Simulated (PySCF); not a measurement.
# How long does B3LYP take for C3H13AlBNO2?

C3H13AlBNO2 has 21 atoms, and is taken here as neutral and with spin multiplicity 1. An NMR calculation at the B3LYP/pcSseg-1 level (208 basis functions) took 54 s in PySCF, on 1 thread of an Arm Neoverse V1.

Neighbour distances include: Al–O 2.22 Å, Al–N 2.32 Å, C–N 1.46 Å, B–O 1.35 to 1.37 Å. NMR calculations, run with PySCF 2.14.0 (with in-house routines). Settings: pcSseg-1 (208 functions); density fitting. Each run used 1 thread of an Arm Neoverse V1.

| Method | Mean C shielding (ppm) | Mean H shielding (ppm) | HOMO–LUMO gap (eV) | Wall time | Notes |
| --- | --- | --- | --- | --- | --- |
| B3LYP | 131.7 | 28.48 | 6.08 | 54 s |  |
| PBE0 | 138.4 | 28.24 | 7.47 | 49 s | continuum solvent, dichloromethane |

No cost ratio is given, since the runs differ in settings.

Times are wall-clock times, each measured once on a host shared with other jobs, which makes it rough. The results hold for the settings shown, and need not be converged.
